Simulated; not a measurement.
# How long does r²SCAN take for MgLuCd2?

The system is a crystal of composition MgLuCd2. A relaxation of cell and atoms at the r²SCAN level (4 atoms, 12×12×12 k mesh) finished in 2.1 min, on 1 thread of an Arm Neoverse V1.

Starting cell: 4 atoms, space group Fm-3m, edges of 4.996 Å, angles of 60°, 22.05 Å³ per atom. Relaxations of cell and atoms, computed with an electronic-structure code. Settings: a 12×12×12 k mesh; no spin polarisation. Hardware for each run: 1 thread of an Arm Neoverse V1.
- PBE (plane waves to 420 eV with PAW): 86 s; relaxed volume 22.73 Å³/atom, no gap
- r²SCAN (plane waves to 500 eV with PAW): 2.1 min; relaxed volume 22.11 Å³/atom, no gap

No ratio is drawn from the two times, since the runs differ in settings.

The r²SCAN run was launched with `dft run input.yaml --threads 1 --pin off --max-ram 2560MiB --backend cpu --events-out ev --progress --plain --runs-dir out`.

Each time is the wall time of a single run on a shared host, where other jobs can slow it. The program was a development build of December 2026, and later builds may differ in speed. Results belong to these settings; their convergence is not shown here.
